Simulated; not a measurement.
The cost of calculations on Si5PH12

Si5PH12 has 18 atoms, and is taken here as neutral and with spin multiplicity 2. A run at the PBE0-D4/def2-TZVP level (294 basis functions) needed 48 s, on 4 threads of an Arm Neoverse V2. Every run below took under a minute.

Neighbour distances: Si–P 2.31 Å, Si–Si 2.35 Å, P–H 1.42 Å, Si–H 1.49 Å. Single points, run with an electronic-structure code. Settings: def2-TZVP (294 functions); unrestricted; no search from other starts. Each run used 4 threads of an Arm Neoverse V2.

Method   Energy (hartree)  Wall time  Notes
PBE-D4   −1795.10923       11 s       started from an earlier run
PBE0-D4  −1795.28481       48 s

No ratio is drawn from the two times, since the runs differ in settings.

The PBE0-D4 run was launched with:
    dft run in.yaml --threads 4 --pin off --events-out ev --progress --plain --max-ram 4787MiB

Each time is the wall time of a single run on a host shared with other jobs, which makes it rough. The program was a development build of December 2026, and later builds may differ in speed. Results belong to these settings; their convergence is not shown here.
